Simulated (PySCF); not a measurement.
# What KT3 and PBE0 cost for C12H14O

C12H14O (SMILES O=C(c1ccccc1)C1CCCC1) has 27 atoms, and is taken here as neutral and with spin multiplicity 1. An NMR calculation at the PBE0/pcSseg-2 level (664 basis functions) took 50 s in PySCF, on 2 threads of an Arm Neoverse V2.

Neighbour distances: C–O 1.21 Å, C–C 1.39 to 1.55 Å, C–H 1.09 to 1.10 Å. NMR calculations, computed with PySCF 2.14.0 (with in-house routines). Settings: pcSseg-2 (664 functions); density fitting. Each one ran with 2 threads of an Arm Neoverse V2.
- KT3: 30 s; mean C shielding 86.4 ppm, mean H shielding 27.25 ppm, HOMO–LUMO gap 3.34 eV
- PBE0: 50 s; mean C shielding 82.1 ppm, mean H shielding 27.06 ppm, HOMO–LUMO gap 5.60 eV

No ratio is drawn from the two times, since the runs differ in settings.

Each time is the wall time of a single run on a shared host, where other jobs can slow it. Results belong to these settings; their convergence is not shown here.
